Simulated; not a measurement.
# C6H19N3Si at 4 levels of theory: results, times and hardware

C6H19N3Si has 29 atoms, and is taken here with a charge of +1 and with spin multiplicity 2. A run at the PBE0-D4/def2-TZVP level (430 basis functions) took 57 s, on 4 threads of an Arm Neoverse V2. Every run below took under five minutes.

Neighbour distances include: Si–N 1.73 Å, C–N 1.45 Å, C–C 1.53 Å, Si–H 1.51 Å. Single points, computed with an electronic-structure code. Settings: def2-TZVP (430 functions); unrestricted; no search from other starts. Each one ran with 4 threads of an Arm Neoverse V2.
- PBE-D4 (started from an earlier run): 15 s; energy −693.12759 hartree
- revPBE-D4 (started from an earlier run): 17 s; energy −693.67646 hartree
- PBE0-D4: 57 s; energy −693.19443 hartree

No ratio to PBE-D4 is drawn for PBE0-D4, since the runs differ in settings.

The starting geometry is the same as above. Geometry optimisation, computed with an electronic-structure code. Settings: def2-SVP (239 functions); unrestricted; no search from other starts. r²SCAN-D4 took 3.4 min on 4 threads of an Arm Neoverse V2. Result: energy −692.98435 hartree.

The PBE0-D4/def2-TZVP run was launched with `dft run in.yaml --threads 4 --pin off --events-out ev --progress --plain --max-ram 6963MiB`.

Times are wall-clock times, each measured once on a shared host, where other jobs can slow it. The times of the program are those of a development build of December 2026. Results belong to these settings; their convergence is not shown here.
